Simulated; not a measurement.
# C5H11BS: results and run times by method

C5H11BS (SMILES [BH2-]1[SH+]C12CCCC2) has 18 atoms, and is taken here as neutral and with spin multiplicity 1. A run at the CCSD(T)/def2-SVP level (157 basis functions) needed 1.8 min, on 2 threads of an Intel Xeon at 2.5 GHz (Skylake/Cascade Lake). Every run below took under five minutes.

Neighbour distances include: C–S 1.94 Å, B–S 2.14 Å, C–C 1.52 to 1.56 Å, B–C 1.55 Å. Single points, computed with an electronic-structure code. Each run used 2 threads of an Intel Xeon at 2.5 GHz (Skylake/Cascade Lake).

| Method | Basis | Energy (hartree) | Correlation energy (hartree) | Wall time | Notes |
| --- | --- | --- | --- | --- | --- |
| MP2 | def2-TZVPP (382 functions) | −619.17734 | −1.14903 | 67 s | 11 frozen orbitals |
| CCSD(T) | def2-SVP (157 functions) | −618.70500 | −1.04912 | 1.8 min | 11 frozen orbitals |

No cost ratio is given, since the runs differ in settings.

Another geometry was used too. Neighbour distances include: C–S 1.87 Å, B–S 2.02 Å, C–C 1.52 to 1.54 Å, B–C 1.56 Å. Single point, computed with an electronic-structure code. Settings: def2-SVP (157 functions); no search from other starts. r²SCAN-D4 took 8.1 s on 2 threads of an Intel Xeon at 2.5 GHz (Skylake/Cascade Lake). Result: energy −619.73023 hartree, HOMO–LUMO gap 6.23 eV.

The CCSD(T)/def2-SVP run was launched with `dft run input.yaml --threads 2 --pin off --max-ram 5220MiB --events-out events.jsonl --progress --plain --runs-dir runs`.

Times are wall-clock times, each measured once on a shared host, where other jobs can slow it. The program was a development build of December 2026, and later builds may differ in speed. Unless noted, its times include a search for a lower state from other starts. Results belong to these settings; their convergence is not shown here.
